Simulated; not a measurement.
# CH8Al2Si: results and run times by method

CH8Al2Si (SMILES [CH3][AlH][SiH+][AlH3-]) has 12 atoms, and is taken here as neutral and with spin multiplicity 1. A run at the r²SCAN-D4/def2-SVP level (108 basis functions) needed 1.3 s, on 2 threads of an Intel Xeon 6975P-C (Granite Rapids).

Neighbour distances include: Al–Si 2.44 to 2.45 Å, Al–C 1.98 Å, Si–H 1.53 Å, Al–H 1.56 to 1.78 Å. Single points, run with an electronic-structure code. Each one ran with 2 threads of an Intel Xeon 6975P-C (Granite Rapids).

| Method | Basis | Energy (hartree) | HOMO–LUMO gap (eV) | Wall time | Notes |
| --- | --- | --- | --- | --- | --- |
| r²SCAN-D4 | def2-SVP (108 functions) | −816.79546 | 1.69 | 1.3 s | no search from other starts |
| HF | STO-3G (40 functions) | −805.57590 | – | 0.16 s |  |

No ratio is drawn from the two times, since the runs differ in settings.

The r²SCAN-D4/def2-SVP run was launched with `dft run input.yaml --threads 2 --pin off --max-ram 4350MiB --events-out events.jsonl --progress --plain --runs-dir runs`.

Each time is the wall time of a single run on a shared host, where other jobs can slow it. The program was a development build of December 2026, and later builds may differ in speed. Unless noted, its times include a search for a lower state from other starts. Results belong to these settings; their convergence is not shown here.
